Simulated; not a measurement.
# Ba3Te4 at 2 levels of theory: results, times and hardware

The system is a slab of composition Ba3Te4. A run at the r²SCAN level (7 atoms, 6×6×1 k mesh) took 34 s, on 1 thread of an Intel Xeon Platinum 8581C (Emerald Rapids). Every run below took under a minute.

Cell: 7 atoms, edges of 4.909, 4.909 and 27.025 Å, angles of 90°, 90° and 120°. Single points with forces and stress, computed with an electronic-structure code. Settings: a 6×6×1 k mesh; no spin polarisation. Hardware for each run: 1 thread of an Intel Xeon Platinum 8581C (Emerald Rapids).

| Method | Basis | Gap (eV) | Largest force (eV/Å) | Wall time |
| --- | --- | --- | --- | --- |
| PBEsol | PAW, 420 eV | none | 0.245 | 12 s |
| r²SCAN | PAW, 500 eV | none | 0.270 | 34 s |

No ratio is drawn from the two times, since the runs differ in settings.

The r²SCAN run was launched with `dft run input.yaml --threads 1 --pin off --max-ram 3072MiB --backend cpu --events-out ev --progress --plain --runs-dir out`.

Each time is the wall time of a single run on a shared host, where other jobs can slow it. The program was a development build of December 2026, and later builds may differ in speed. The results hold for the settings shown, and need not be converged.
